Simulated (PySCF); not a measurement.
# The cost of calculations on C3H7AlN2

C3H7AlN2 (SMILES C=[N][AlH2-][N+]#CC) has 13 atoms, and is taken here as neutral and with spin multiplicity 1. An NMR calculation at the B3LYP/pcSseg-1 level (144 basis functions) needed 9.7 s in PySCF, on 1 thread of an Arm Neoverse V2. Every run below took under a minute.

Neighbour distances include: Al–N 1.82 to 2.05 Å, C–N 1.15 to 1.25 Å, C–C 1.45 Å, Al–H 1.60 Å. NMR calculations, computed with PySCF 2.14.0 (with in-house routines). Settings: pcSseg-1 (144 functions); density fitting. Hardware for each run: 1 thread of an Arm Neoverse V2.

| Method | Mean C shielding (ppm) | Mean H shielding (ppm) | HOMO–LUMO gap (eV) | Wall time |
| --- | --- | --- | --- | --- |
| KT3 | 93.3 | 26.61 | 2.39 | 14 s |
| PBE | 83.6 | 26.31 | 2.25 | 15 s |
| B3LYP | 83.2 | 26.66 | 4.14 | 9.7 s |
| CAM-B3LYP | 84.7 | 26.65 | 7.17 | 14 s |
| PBE0 | 86.9 | 26.49 | 4.62 | 9.9 s |

With matching settings and hardware, PBE0 took about 0.67 times as long as PBE. A ratio under one can come from fewer iterations or a quieter host.

Times are wall-clock times, each measured once on a shared host, where other jobs can slow it. The results hold for the settings shown, and need not be converged.
